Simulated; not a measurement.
# How long does B3LYP take for C21H15O6Rh?

C21H15O6Rh has 43 atoms, and is taken here with a charge of +1 and with spin multiplicity 2. A run at the B3LYP-D4/def2-TZVP level (967 basis functions) needed 24 s, on one NVIDIA H100 GPU and 2 threads of an AMD EPYC 7R13 (Zen 3), building on an earlier run. Every run below took under five minutes.

Neighbour distances: Rh–O 2.00 to 2.01 Å, C–O 1.29 Å, C–C 1.39 to 1.47 Å, C–H 1.09 to 1.10 Å. Single points, computed with an electronic-structure code. Settings: def2-TZVP (967 functions); unrestricted; no search from other starts; density fitting; core potential. Each run used one NVIDIA H100 GPU and 2 threads of an AMD EPYC 7R13 (Zen 3).

| Method | Energy (hartree) | Wall time | Notes |
| --- | --- | --- | --- |
| BLYP-D4 | −1371.23676 | 20 s | started from an earlier run |
| PBE-D4 | −1370.10117 | 17 s | started from an earlier run |
| r²SCAN-D4 | −1370.88349 | 27 s | started from an earlier run |
| B3LYP-D4 | −1371.59216 | 24 s | started from an earlier run |
| PBE0-D4 | −1370.03905 | 26 s |  |
| r²SCAN0-D4 | −1370.59857 | 2.3 min | started from an earlier run |

No ratio to PBE-D4 is drawn for the higher levels, because of different settings or a start from an earlier run.

The B3LYP-D4 run was launched with `dft run in.yaml --threads 2 --pin off --events-out ev --progress --plain --max-ram 22528MiB --backend cuda --devices 0, --max-vram 18GiB`.

Times are wall-clock times, each measured once on a shared host, where other jobs can slow it. Other jobs may have used the GPU too. The times of the program are those of a development build of December 2026. The results hold for the settings shown, and need not be converged.
